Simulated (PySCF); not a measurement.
# C5H8FO2 at 2 levels of theory: results, times and hardware

C5H8FO2 (SMILES CC([O-])=CC(F)CO) has 16 atoms, and is taken here with a charge of −1 and with spin multiplicity 1. A run at the ωB97X-D3(BJ)/ma-def2-SVP level (184 basis functions) needed 21 s in PySCF, on 1 thread of an Arm Neoverse N1. Every run below took under a minute.

Neighbour distances include: C–F 1.42 Å, C–O 1.28 to 1.38 Å, C–C 1.38 to 1.53 Å, O–H 1.02 Å. Single points, computed with PySCF 2.14.0 (with in-house routines). Settings: density fitting. Each run used 1 thread of an Arm Neoverse N1.

| Method | Basis | Energy (hartree) | HOMO–LUMO gap (eV) | Wall time |
| --- | --- | --- | --- | --- |
| BHandHLYP | 6-31G (88 functions) | −445.27157 | 8.69 | 8.5 s |
| ωB97X-D3(BJ) | ma-def2-SVP (184 functions) | −445.49880 | 8.00 | 21 s |

No cost ratio is given, since the runs differ in settings.

Times are wall-clock times, each measured once on a shared host, where other jobs can slow it. Results belong to these settings; their convergence is not shown here.
